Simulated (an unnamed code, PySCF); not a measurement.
# C5H8NOS at 4 levels of theory: results, times and hardware

C5H8NOS (SMILES COc1scc[n+]1C) has 16 atoms, and is taken here with a charge of +1 and with spin multiplicity 1. A run at the CCSD(T)/def2-SVP level (156 basis functions) needed 51 s in the unnamed code, on 4 threads of an Arm Neoverse V1.

Neighbour distances include: C–S 1.74 Å, C–O 1.31 to 1.45 Å, C–N 1.35 to 1.47 Å, C–C 1.36 Å. Single points, computed with the unnamed code. Hardware for each run: 4 threads of an Arm Neoverse V1.

| Method | Basis | Energy (hartree) | Correlation energy (hartree) | Wall time | Notes |
| --- | --- | --- | --- | --- | --- |
| MP2 | def2-TZVPP (371 functions) | −722.15014 | −1.41464 | 12 s | 12 frozen orbitals |
| CCSD(T) | def2-SVP (156 functions) | −721.47882 | −1.25073 | 51 s | 12 frozen orbitals |

No cost ratio is given, since the runs differ in settings.

Another geometry was used too. Neighbour distances include: C–S 1.72 to 1.73 Å, C–O 1.30 to 1.43 Å, C–N 1.33 to 1.45 Å, C–C 1.34 Å. TDDFT calculation with polarisability, run with PySCF 2.14.0 (with in-house routines). Settings: def2-SVPD (234 functions); density fitting; BHandHLYP (1 singlet) on 1 thread of an Arm Neoverse V1. Result: lowest singlet excitation 5.66 eV, HOMO–LUMO gap 8.21 eV.

Neighbour distances include: C–S 1.72 to 1.73 Å, C–O 1.30 to 1.43 Å, C–N 1.33 to 1.45 Å, C–C 1.34 Å. Single point, run with the unnamed code. Settings: def2-SVP (156 functions); no search from other starts. r²SCAN-D4 took 2.5 s on 4 threads of an Arm Neoverse V1. Result: energy −722.69086 hartree.

The CCSD(T)/def2-SVP run was launched with `dft run input.yaml --threads 4 --pin off --max-ram 7830MiB --events-out events.jsonl --progress --plain --runs-dir runs`.

Each time is the wall time of a single run on a host shared with other jobs, which makes it rough. The unnamed code was a development build of December 2026, and later builds may differ in speed. Unless noted, its times include a search for a lower state from other starts. The results hold for the settings shown, and need not be converged.
